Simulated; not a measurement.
# TiNH3: results and run times by method

TiNH3 has 5 atoms, and is taken here with a charge of +1 and with spin multiplicity 4, which need not be its ground state. A run at the CCSDT(Q)/def2-TZVPP level (137 basis functions) finished in 2.4 min, on one NVIDIA H100 GPU and 2 threads of an AMD EPYC 7R13 (Zen 3). Every run below took under five minutes.

Neighbour distances: Ti–N 2.18 Å, N–H 1.02 Å. Single points, run with an electronic-structure code.

| Method | Basis | Energy (hartree) | Correlation energy (hartree) | Wall time | Hardware | Notes |
| --- | --- | --- | --- | --- | --- | --- |
| LDA | def2-TZVPP (137 functions) | −903.23371 | – | 8.0 s | 1 × NVIDIA H100 + 2 threads, AMD EPYC 7R13 (Zen 3) | unrestricted |
| PBE | def2-TZVPP (137 functions) | −905.46967 | – | 14 s | 1 × NVIDIA H100 + 2 threads, AMD EPYC 7R13 (Zen 3) | unrestricted |
| r²SCAN | def2-TZVPP (137 functions) | −905.71083 | – | 12 s | 1 × NVIDIA H100 + 2 threads, AMD EPYC 7R13 (Zen 3) | unrestricted; also forces |
| HF | def2-TZVPP (137 functions) | −904.47298 | – | 33 s | 1 thread, AMD EPYC 7R13 (Zen 3) | unrestricted |
| B3LYP | def2-TZVPP (137 functions) | −905.79287 | – | 9.0 s | 1 × NVIDIA H100 + 2 threads, AMD EPYC 7R13 (Zen 3) | unrestricted |
| PBE0 | def2-TZVPP (137 functions) | −905.50937 | – | 8.0 s | 1 × NVIDIA H100 + 2 threads, AMD EPYC 7R13 (Zen 3) | unrestricted; also forces |
| ωB97M-V | def2-TZVPP (137 functions) | −905.68706 | – | 13 s | 1 × NVIDIA H100 + 2 threads, AMD EPYC 7R13 (Zen 3) | unrestricted; also forces |
| B2PLYP | def2-TZVPP (137 functions) | −905.47756 | – | 6.5 s | 1 × NVIDIA H100 + 2 threads, AMD EPYC 7R13 (Zen 3) | 10 frozen orbitals; unrestricted |
| RPA@PBE | def2-TZVPP (137 functions) | −904.92232 | −0.48764 | 16 s | 1 × NVIDIA H100 + 2 threads, AMD EPYC 7R13 (Zen 3) | 10 frozen orbitals; unrestricted |
| CCSD(T) | def2-SVP (60 functions) | −904.52159 | −0.22673 | 99 s | 1 thread, Arm Neoverse V1 | 10 frozen orbitals; restricted open-shell; also forces |
| CCSDT(Q) | def2-TZVPP (137 functions) | −904.75594 | −0.28295 | 2.4 min | 1 × NVIDIA H100 + 2 threads, AMD EPYC 7R13 (Zen 3) | 10 frozen orbitals; unrestricted |

No ratio to PBE/def2-TZVPP is drawn for the higher levels, because of different hardware or settings or searches for a lower state.

The CCSDT(Q)/def2-TZVPP run was launched with `dft run in.yaml --threads 2 --pin off --events-out ev --progress --plain --max-ram 24576MiB --backend cuda --devices 0, --max-vram 18GiB`.

Times are wall-clock times, each measured once on a host shared with other jobs, which makes it rough. Other jobs may have used the GPU too. The program was a development build of December 2026, and later builds may differ in speed. Unless noted, its times include a search for a lower state from other starts. Results belong to these settings; their convergence is not shown here.
